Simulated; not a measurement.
# C2H7FSSi at 2 levels of theory: results, times and hardware

C2H7FSSi (SMILES CC(S)[SiH2]F) has 12 atoms, and is taken here as neutral and with spin multiplicity 3, which need not be its ground state. A run at the BHLYP/def2-SVP level (113 basis functions) took 14 s, on 4 threads of an Arm Neoverse V1.

Neighbour distances include: Si–F 1.61 Å, C–S 1.82 Å, Si–C 1.87 Å, C–C 1.52 Å. Single points with forces, run with an electronic-structure code. Settings: def2-SVP (113 functions); unrestricted. Each run used 4 threads of an Arm Neoverse V1.

| Method | Energy (hartree) | Dipole (D) | Wall time |
| --- | --- | --- | --- |
| BHLYP | −867.35514 | 1.26 | 14 s |
| CAM-B3LYP-D3(BJ) | −867.39602 | 1.18 | 5.5 s |

No cost ratio is given, since the runs differ in settings.

The BHLYP run was launched with `dft run in.yaml --threads 4 --pin off --events-out ev --progress --plain --max-ram 10444MiB`.

Each time is the wall time of a single run on a host shared with other jobs, which makes it rough. The program was a development build of December 2026, and later builds may differ in speed. Unless noted, its times include a search for a lower state from other starts. Results belong to these settings; their convergence is not shown here.
